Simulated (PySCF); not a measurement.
# What KT3 and B3LYP cost for C8H13Br

C8H13Br (SMILES BrC12CCCC1CCC2) has 22 atoms, and is taken here as neutral and with spin multiplicity 1. A run at the B3LYP/6-31G* level (170 basis functions) needed 43 s in PySCF, on 1 thread of an AMD EPYC.

Neighbour distances: C–Br 1.99 Å, C–C 1.53 to 1.55 Å, C–H 1.09 Å. Single point, computed with PySCF 2.14.0 (with in-house routines). Settings: 6-31G* (170 functions); density fitting. B3LYP took 43 s on 1 thread of an AMD EPYC. Result: energy −2886.55838 hartree, HOMO–LUMO gap 6.88 eV, dipole 2.40 D.

The geometry is the same as above. NMR calculation, computed with PySCF 2.14.0 (with in-house routines). Settings: 6-31G* (170 functions); density fitting. KT3 took 2.3 min on 1 thread of an AMD EPYC. Result: mean C shielding 145.7 ppm, mean H shielding 30.34 ppm, HOMO–LUMO gap 5.14 eV.

Each time is the wall time of a single run on a shared host, where other jobs can slow it. The results hold for the settings shown, and need not be converged.
